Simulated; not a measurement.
# How long does r²SCAN take for Cs2SeCl6?

The system is a crystal of composition Cs2SeCl6. A run at the r²SCAN level (9 atoms, 3×3×3 k mesh) needed 15 s, on 1 thread of an Intel Xeon Platinum 8259CL (Cascade Lake). Every run below took under a minute.

Starting cell: 9 atoms, space group Fm-3m, edges of 7.354 Å, angles of 60°, 31.25 Å³ per atom. Relaxation of cell and atoms, computed with an electronic-structure code. Settings: plane waves to 420 eV with PAW; a 4×4×4 k mesh; no spin polarisation. PBE took 46 s on 1 thread of an Arm Neoverse V1. Result: relaxed volume 33.70 Å³/atom, gap 2.74 eV.

Another cell: 9 atoms, space group Fm-3m, edges of 7.057 Å, angles of 60°, 27.62 Å³ per atom. Single point with forces, stress and fields on a grid, run with an electronic-structure code. Settings: plane waves to 500 eV with PAW; a 3×3×3 k mesh; no spin polarisation. r²SCAN took 15 s on 1 thread of an Intel Xeon Platinum 8259CL (Cascade Lake). Result: gap 2.87 eV, pressure 2.8 GPa, largest force 0.188 eV/Å.

The r²SCAN run was launched with `dft run input.yaml --threads 1 --pin off --max-ram 2560MiB --backend cpu --events-out ev --progress --plain --runs-dir out`.

Times are wall-clock times, each measured once on a host shared with other jobs, which makes it rough. The times of the program are those of a development build of December 2026. Gaps are read on the k mesh, which can miss the band edges. Results belong to these settings; their convergence is not shown here.
